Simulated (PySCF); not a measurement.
# C8H8Dy at 4 levels of theory: results, times and hardware

C8H8Dy has 17 atoms, and is taken here with a charge of −1 and with spin multiplicity 1. A run at the CAM-B3LYP level (185 basis functions) finished in 25 s in PySCF, on 4 threads of an Arm Neoverse V2, building on an earlier run. Every run below took under a minute.

Neighbour distances: Dy–C 2.50 to 2.60 Å, C–C 1.44 to 1.49 Å, C–H 1.09 to 1.10 Å. Single points with forces, run with PySCF 2.14.0. Settings: Dy lcecp-1-SVP with ECP55, C def2-SVP, H def2-SVP (185 functions); density fitting; 9 f electrons in the core, outside the multiplicity; started from an earlier run. Each one ran with 4 threads of an Arm Neoverse V2.
- PBE: 22 s; energy −345.99719 hartree, HOMO–LUMO gap 1.23 eV
- M06-L: 29 s; energy −346.35671 hartree, HOMO–LUMO gap 1.96 eV
- CAM-B3LYP: 25 s; energy −346.14451 hartree, HOMO–LUMO gap 4.61 eV
- TPSSh: 31 s; energy −346.42207 hartree, HOMO–LUMO gap 2.03 eV

No ratio to PBE is drawn for M06-L, CAM-B3LYP or TPSSh, because of a start from an earlier run. The highest filled level lies above zero in at least one run, where the extra charge is then held only by the finite basis.

The CAM-B3LYP run was launched with `OMP_NUM_THREADS=4 python run.py`.

Each time is the wall time of a single run on a host shared with other jobs, which makes it rough. The results hold for the settings shown, and need not be converged.
